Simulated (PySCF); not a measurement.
What PBE and PBE0 cost for C3H3LaS6

C3H3LaS6 has 13 atoms, and is taken here as neutral and with spin multiplicity 1. A run at the PBE0 level (198 basis functions) finished in 19 s in PySCF, on 4 threads of an Arm Neoverse V1, building on an earlier run. Every run below took under a minute.

Neighbour distances: La–S 2.95 Å, La–C 3.23 Å, C–S 1.70 Å, C–H 1.10 Å. Single points with forces, computed with PySCF 2.14.0. Settings: La lcecp-1-SVP with ECP46, S def2-SVP, C def2-SVP, H def2-SVP (198 functions); density fitting; started from an earlier run. Hardware for each run: 4 threads of an Arm Neoverse V1.

Method  Energy (hartree)  HOMO–LUMO gap (eV)  Wall time
BLYP    −2536.14147       2.62                15 s
PBE     −2535.09230       2.63                15 s
TPSS    −2536.41958       2.82                22 s
PBE0    −2535.25826       4.39                19 s

No ratio to PBE is drawn for TPSS or PBE0, because of a start from an earlier run.

The PBE0 run was launched with:
    OMP_NUM_THREADS=4 python run.py

Each time is the wall time of a single run on a host shared with other jobs, which makes it rough. Results belong to these settings; their convergence is not shown here.
